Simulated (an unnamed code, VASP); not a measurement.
# Timings for PtPd2P2: PBEsol and r²SCAN

The system is a crystal of composition PtPd2P2. A relaxation of cell and atoms at the r²SCAN+rVV10 level (10 atoms, 6×6×2 k mesh) finished in 88 min in VASP, with 1 MPI rank on an Intel Xeon.

Starting cell: 10 atoms, space group P4/nmm, edges of 3.599, 3.599 and 12.354 Å, angles of 90°, 16.00 Å³ per atom. Relaxation of cell and atoms, computed with VASP 6.6.1. Settings: plane waves to 550 eV with PAW (P, Pd, Pt); a 6×6×2 k mesh; no spin polarisation. r²SCAN+rVV10 took 88 min with 1 MPI rank on an Intel Xeon. Result: relaxed volume 16.29 Å³/atom, no gap.

The time of r²SCAN+rVV10 includes a first relaxation with PBE, which took 19 min.

Starting cell: 10 atoms, space group P4/nmm, edges of 3.852, 3.852 and 13.688 Å, angles of 90°, 20.31 Å³ per atom. Relaxation of cell and atoms, computed with the unnamed code. Settings: plane waves to 420 eV with PAW; a 6×6×2 k mesh; no spin polarisation; PBEsol. Result: relaxed volume 16.00 Å³/atom, no gap.

Each step of the r²SCAN+rVV10 run was launched with `mpirun -np 1 vasp_std > vasp.out`.

Each time is the wall time of a single run on a host shared with other jobs, which makes it rough. The unnamed code was a development build of December 2026. Results belong to these settings; their convergence is not shown here.
